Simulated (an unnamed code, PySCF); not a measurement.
C4H3N: results and run times by method

C4H3N has 8 atoms, and is taken here as neutral and with spin multiplicity 1. A run at the CCSD(T)/def2-TZVPP level (197 basis functions) took 68 s in the unnamed code, on 2 threads of an Intel Xeon Platinum 8259CL (Cascade Lake).

Neighbour distances: C–N 1.18 to 1.31 Å, C–C 1.20 to 1.45 Å, C–H 1.09 Å. Single points, run with the unnamed code. Settings: def2-TZVPP (197 functions). Each one ran with 2 threads of an Intel Xeon Platinum 8259CL (Cascade Lake).

Method     Energy (hartree)  Correlation energy (hartree)  HOMO–LUMO gap (eV)  Wall time  Notes
PBE-D4     −208.67964        –                             –                   2.6 s
r²SCAN-D4  −208.81272        –                             –                   4.3 s
B3LYP-D4   −208.95298        –                             –                   3.1 s
PBE0-D4    −208.68494        –                             7.17                2.7 s
ωB97M-V    −208.86174        –                             –                   7.5 s
CCSD(T)    −208.48890        −0.85054                      –                   68 s       5 frozen orbitals

At the same numerical settings on the same kind of machine, r²SCAN-D4 took about 1.6 times as long as PBE-D4, ωB97M-V about 2.9 times and CCSD(T) about 26 times.

Neighbour distances: C–N 1.18 to 1.31 Å, C–C 1.20 to 1.45 Å, C–H 1.09 Å. NMR calculations, computed with PySCF 2.14.0 (with in-house routines). Settings: pcSseg-2 (222 functions); density fitting. Each one ran with 1 thread of an Arm Neoverse V2.

Method   Mean C shielding (ppm)  Mean H shielding (ppm)  HOMO–LUMO gap (eV)
KT3      115.3                   29.63                   5.11
ωB97X-D  107.4                   29.84                   10.71

The CCSD(T)/def2-TZVPP run was launched with:
    dft run in.yaml --threads 2 --pin off --events-out ev --progress --plain --max-ram 4352MiB

Each time is the wall time of a single run on a shared host, where other jobs can slow it. The unnamed code was a development build of December 2026, and later builds may differ in speed. Unless noted, its times include a search for a lower state from other starts. The results hold for the settings shown, and need not be converged.
